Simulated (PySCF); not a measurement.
# C15H25OPS at 2 levels of theory: results, times and hardware

C15H25OPS (SMILES CC(C)C(CP(C)(=O)c1ccccc1)C(C)(C)S) has 43 atoms, and is taken here as neutral and with spin multiplicity 1. An NMR calculation at the PBE0/pcSseg-2 level (1012 basis functions) took 2.3 min in PySCF, on 4 threads of an Arm Neoverse V1. Every run below took under five minutes.

Neighbour distances include: P–O 1.51 Å, C–S 1.86 Å, C–P 1.81 to 1.84 Å, C–C 1.39 to 1.55 Å. NMR calculations, run with PySCF 2.14.0 (with in-house routines). Settings: pcSseg-2 (1012 functions); density fitting. Hardware for each run: 4 threads of an Arm Neoverse V1.

| Method | Mean C shielding (ppm) | Mean H shielding (ppm) | HOMO–LUMO gap (eV) | Wall time |
| --- | --- | --- | --- | --- |
| KT3 | 109.4 | 28.77 | 3.79 | 69 s |
| PBE0 | 107.3 | 28.62 | 5.73 | 2.3 min |

No ratio is drawn from the two times, since the runs differ in settings.

Each time is the wall time of a single run on a shared host, where other jobs can slow it. Results belong to these settings; their convergence is not shown here.
